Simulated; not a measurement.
# How long does CCSD(T) take for Cu4H6?

Cu4H6 has 10 atoms, and is taken here as neutral and with spin multiplicity 1. A run at the CCSD(T)/def2-SVP level (154 basis functions) took 35 s, on 4 threads of an Arm Neoverse V2, building on an earlier run. Every run below took under a minute.

Neighbour distances: Cu–Cu 2.34 to 2.80 Å, Cu–H 1.62 to 1.79 Å. Single points, run with an electronic-structure code. Settings: no search from other starts. Each one ran with 4 threads of an Arm Neoverse V2.

| Method | Basis | Energy (hartree) | Correlation energy (hartree) | HOMO–LUMO gap (eV) | Wall time | Notes |
| --- | --- | --- | --- | --- | --- | --- |
| PBE-D4 | def2-SVP (154 functions) | −6563.81227 | – | 3.43 | 2.5 s | started from an earlier run |
| r²SCAN-D4 | def2-TZVP (216 functions) | −6565.74982 | – | 3.62 | 8.5 s | started from an earlier run |
| HF | STO-3G (78 functions) | −6484.48286 | – | 5.18 | 4.3 s |  |
| B3LYP-D4 | def2-TZVP (216 functions) | −6565.99899 | – | 5.16 | 7.0 s | started from an earlier run |
| PBE0-D4 | def2-SVP (154 functions) | −6563.82022 | – | 5.63 | 4.0 s | started from an earlier run |
| MP2 | def2-TZVP (216 functions) | −6561.09850 | −1.91165 | – | 6.5 s | 36 frozen orbitals; started from an earlier run |
| CCSD(T) | def2-SVP (154 functions) | −6559.62415 | −1.35041 | – | 35 s | 36 frozen orbitals; started from an earlier run |

No ratio to PBE-D4/def2-SVP is drawn for the higher levels, because of different settings or a start from an earlier run.

The CCSD(T)/def2-SVP run was launched with `dft run in.yaml --threads 4 --pin off --events-out ev --progress --plain --max-ram 4787MiB`.

Times are wall-clock times, each measured once on a host shared with other jobs, which makes it rough. The program was a development build of December 2026, and later builds may differ in speed. The results hold for the settings shown, and need not be converged.
